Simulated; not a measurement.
# SiHSF2: results and run times by method

SiHSF2 (SMILES F[Si](F)=[SH+]) has 5 atoms, and is taken here with a charge of +1 and with spin multiplicity 1. A run at the CCSD(T)/def2-TZVPP level (160 basis functions) needed 1.7 min, on 1 thread of an AMD EPYC (Zen 3). Every run below took under five minutes.

Neighbour distances: Si–S 2.02 Å, Si–F 1.56 Å, S–H 1.36 Å. Single points, run with an electronic-structure code. Each one ran with 1 thread of an AMD EPYC (Zen 3).

| Method | Basis | Energy (hartree) | Correlation energy (hartree) | HOMO–LUMO gap (eV) | Wall time | Notes |
| --- | --- | --- | --- | --- | --- | --- |
| PBE0 | def2-TZVPD (178 functions) | −887.45741 | – | 7.10 | 16 s | also forces |
| CCSD(T) | def2-TZVPP (160 functions) | −886.69789 | −0.81228 | – | 1.7 min | 12 frozen orbitals |

No ratio is drawn from the two times, since the runs differ in settings.

Another geometry was used too. Neighbour distances: Si–S 2.05 Å, Si–F 1.55 to 1.56 Å, S–H 1.35 Å. Single point, run with an electronic-structure code. Settings: def2-SVP (69 functions); no search from other starts. r²SCAN-D4 took 3.3 s on 1 thread of an AMD EPYC (Zen 3). Result: energy −887.25998 hartree, HOMO–LUMO gap 5.58 eV.

The CCSD(T)/def2-TZVPP run was launched with `dft run input.yaml --threads 1 --pin off --max-ram 2610MiB --events-out events.jsonl --progress --plain --runs-dir runs`.

Times are wall-clock times, each measured once on a host shared with other jobs, which makes it rough. The program was a development build of December 2026, and later builds may differ in speed. Unless noted, its times include a search for a lower state from other starts. The results hold for the settings shown, and need not be converged.
